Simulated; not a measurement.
# What r²SCAN and CCSD(T) cost for C2H6AlClO

C2H6AlClO has 11 atoms, and is taken here as neutral and with spin multiplicity 1. A run at the CCSD(T)/def2-SVP level (108 basis functions) finished in 25 s, on 2 threads of an Intel Xeon at 2.5 GHz (Skylake/Cascade Lake). Every run below took under a minute.

Neighbour distances include: Al–Cl 2.14 Å, Al–O 1.97 Å, Al–C 1.94 to 1.95 Å, C–O 1.53 Å. Single points, computed with an electronic-structure code. Hardware for each run: 2 threads of an Intel Xeon at 2.5 GHz (Skylake/Cascade Lake).

| Method | Basis | Energy (hartree) | Correlation energy (hartree) | Wall time | Notes |
| --- | --- | --- | --- | --- | --- |
| MP2 | def2-TZVPP (261 functions) | −856.52867 | −0.85880 | 21 s | 13 frozen orbitals |
| CCSD(T) | def2-SVP (108 functions) | −855.98347 | −0.73742 | 25 s | 13 frozen orbitals |

No cost ratio is given, since the runs differ in settings.

Another geometry was used too. Neighbour distances include: Al–Cl 2.04 Å, Al–O 1.89 Å, Al–C 1.99 to 2.00 Å, C–O 1.50 Å. Single point, run with an electronic-structure code. Settings: def2-SVP (108 functions); no search from other starts. r²SCAN-D4 took 5.5 s on 2 threads of an Intel Xeon at 2.5 GHz (Skylake/Cascade Lake). Result: energy −857.26293 hartree, HOMO–LUMO gap 6.51 eV.

The CCSD(T)/def2-SVP run was launched with `dft run input.yaml --threads 2 --pin off --max-ram 5220MiB --events-out events.jsonl --progress --plain --runs-dir runs`.

Times are wall-clock times, each measured once on a shared host, where other jobs can slow it. The times of the program are those of a development build of December 2026. Unless noted, its times include a search for a lower state from other starts. The results hold for the settings shown, and need not be converged.
